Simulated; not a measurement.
What PBE and CCSDT(Q) cost for Al2NH

Al2NH has 4 atoms, and is taken here with a charge of +1 and with spin multiplicity 4, which need not be its ground state. A run at the CCSDT(Q)/cc-pVDZ level (55 basis functions) took 61 s, on 1 thread of an Arm Neoverse V1. Every run below took under five minutes.

Neighbour distances: Al–Al 2.59 Å, Al–N 1.75 Å, Al–H 1.60 Å. Single points, run with an electronic-structure code. Each one ran with 1 thread of an Arm Neoverse V1.

Method                Basis                   Energy (hartree)  Correlation energy (hartree)  Wall time  Notes
PBE                   cc-pVDZ (55 functions)  −539.42413        –                             12 s       unrestricted
r²SCAN                cc-pVDZ (55 functions)  −539.67858        –                             30 s       unrestricted
HF                    cc-pVDZ (55 functions)  −538.52149        –                             3.0 s      unrestricted
B3LYP                 cc-pVDZ (55 functions)  −539.80642        –                             7.5 s      unrestricted
HSE06                 cc-pVDZ (55 functions)  −539.46094        –                             8.5 s      unrestricted
PBE0                  cc-pVDZ (55 functions)  −539.47518        –                             7.5 s      unrestricted
B2PLYP                cc-pVDZ (55 functions)  −539.47805        –                             4.3 s      11 frozen orbitals; unrestricted
MP2                   6-31G* (55 functions)   −538.65380        −0.16310                      2.8 s      11 frozen orbitals; unrestricted
RPA@PBE               cc-pVDZ (55 functions)  −538.86567        −0.37555                      17 s       11 frozen orbitals; unrestricted
FIC-NEVPT4(SD)(11,7)  STO-3G (24 functions)   −532.19673        –                             0.54 s     frozen core; restricted open-shell; no search from other starts
CCSD                  cc-pVDZ (55 functions)  −538.73233        −0.21084                      11 s       11 frozen orbitals; unrestricted
CCSD(T)               cc-pVDZ (55 functions)  −538.73780        −0.21631                      9.5 s      11 frozen orbitals; unrestricted
CCSDT                 6-31G (37 functions)    −538.56722        −0.13711                      57 s       11 frozen orbitals; restricted open-shell; also forces
CCSDT(Q)              cc-pVDZ (55 functions)  −538.73984        −0.21834                      61 s       11 frozen orbitals; unrestricted

No ratio to PBE/cc-pVDZ is drawn for the higher levels, because of different settings or searches for a lower state. CCSDT(Q)/cc-pVDZ lies 2.04 millihartree below CCSD(T)/cc-pVDZ. The T1 diagnostic reaches 0.050, so coupled cluster is less dependable here than usual.

The CCSDT(Q)/cc-pVDZ run was launched with:
    dft run in.yaml --threads 1 --pin off --events-out ev --progress --plain --max-ram 2393MiB

Each time is the wall time of a single run on a host shared with other jobs, which makes it rough. The program was a development build of December 2026, and later builds may differ in speed. Unless noted, its times include a search for a lower state from other starts. Results belong to these settings; their convergence is not shown here.
